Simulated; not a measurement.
# How long does r²SCAN take for Mg3ZrN3?

The system is a crystal of composition Mg3ZrN3. A run at the r²SCAN level (7 atoms, 10×10×10 k mesh) needed 62 s, on 1 thread of an Intel Xeon Platinum 8375C (Ice Lake).

Cell: 7 atoms, space group Immm, edges of 5.446 Å, angles of 131.3°, 131.7° and 71°, 12.68 Å³ per atom. Single points with forces and stress, run with an electronic-structure code. Settings: a 10×10×10 k mesh; no spin polarisation. Each run used 1 thread of an Intel Xeon Platinum 8375C (Ice Lake).

| Method | Basis | Gap (eV) | Pressure (GPa) | Largest force (eV/Å) | Wall time | Notes |
| --- | --- | --- | --- | --- | --- | --- |
| PBE | PAW, 420 eV | none | 0.0 | 0.000 | 3.2 min | also bands on a path, DOS, Bader charges, populations and fields on a grid |
| r²SCAN | PAW, 500 eV | none | −2.5 | 0.139 | 62 s |  |

No ratio is drawn from the two times, since the runs differ in settings.

The r²SCAN run was launched with `dft run input.yaml --threads 1 --pin off --max-ram 2560MiB --backend cpu --events-out ev --progress --plain --runs-dir out`.

Times are wall-clock times, each measured once on a shared host, where other jobs can slow it. The times of the program are those of a development build of December 2026. The results hold for the settings shown, and need not be converged.
